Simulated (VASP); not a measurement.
# Timings for As2Se: PBE and r²SCAN

The system is a crystal of composition As2Se. A relaxation of cell and atoms at the r²SCAN level (3 atoms, 6×6×4 k mesh) took 9.5 min in VASP, with 1 MPI rank on an AMD EPYC (Zen 3). Every run below took under ten minutes.

Starting cell: 3 atoms, space group P6/mmm, edges of 4.092, 4.092 and 4.419 Å, angles of 90°, 90° and 120°, 21.36 Å³ per atom. Relaxations of cell and atoms, run with VASP 6.6.1. Settings: a 6×6×4 k mesh; no spin polarisation.

| Method | Basis | Relaxed volume (Å³/atom) | Gap (eV) | Wall time | Hardware |
| --- | --- | --- | --- | --- | --- |
| PBE | PAW (As, Se), 500 eV | 20.37 | none | 2.0 min | 1 MPI rank, Intel Xeon |
| r²SCAN | PAW (As, Se), 550 eV | 22.02 | none | 9.5 min | 1 MPI rank, AMD EPYC (Zen 3) |

No ratio is drawn from the two times, since the runs differ in hardware and settings. The time of r²SCAN includes a first relaxation with PBE, which took 2.1 min.

Each step of the r²SCAN run was launched with `mpirun -np 1 vasp_std > vasp.out`.

Each time is the wall time of a single run on a host shared with other jobs, which makes it rough. Results belong to these settings; their convergence is not shown here.
